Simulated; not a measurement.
# What PBE and CCSD(T) cost for BHSCl

BHSCl (SMILES [S-]BCl) has 4 atoms, and is taken here with a charge of −1 and with spin multiplicity 1. A run at the CCSD(T)/def2-TZVPPD level (156 basis functions) took 95 s, on 2 threads of an Arm Neoverse V1.

Neighbour distances: B–Cl 1.84 Å, B–S 1.71 Å, B–H 1.24 Å. The geometry need not be a minimum. Single points with forces, run with an electronic-structure code. Settings: def2-TZVPPD (156 functions). Hardware for each run: 2 threads of an Arm Neoverse V1.

| Method | Energy (hartree) | Correlation energy (hartree) | HOMO–LUMO gap (eV) | Wall time | Notes |
| --- | --- | --- | --- | --- | --- |
| PBE-D4 | −883.60942 | – | – | 1.8 s |  |
| r²SCAN-D4 | −883.93192 | – | – | 4.3 s |  |
| PBE0-D4 | −883.68158 | – | 4.52 | 2.8 s |  |
| ωB97M-V | −883.94954 | – | – | 8.5 s |  |
| CCSD(T) | −882.97613 | −0.53978 | – | 95 s | 11 frozen orbitals |

With matching settings and hardware, r²SCAN-D4 took about 2.4 times as long as PBE-D4, ωB97M-V about 4.9 times and CCSD(T) about 54 times.

The CCSD(T) run was launched with `dft run in.yaml --threads 2 --pin off --events-out ev --progress --plain --max-ram 3481MiB`.

Times are wall-clock times, each measured once on a host shared with other jobs, which makes it rough. The program was a development build of December 2026, and later builds may differ in speed. Unless noted, its times include a search for a lower state from other starts. Results belong to these settings; their convergence is not shown here.
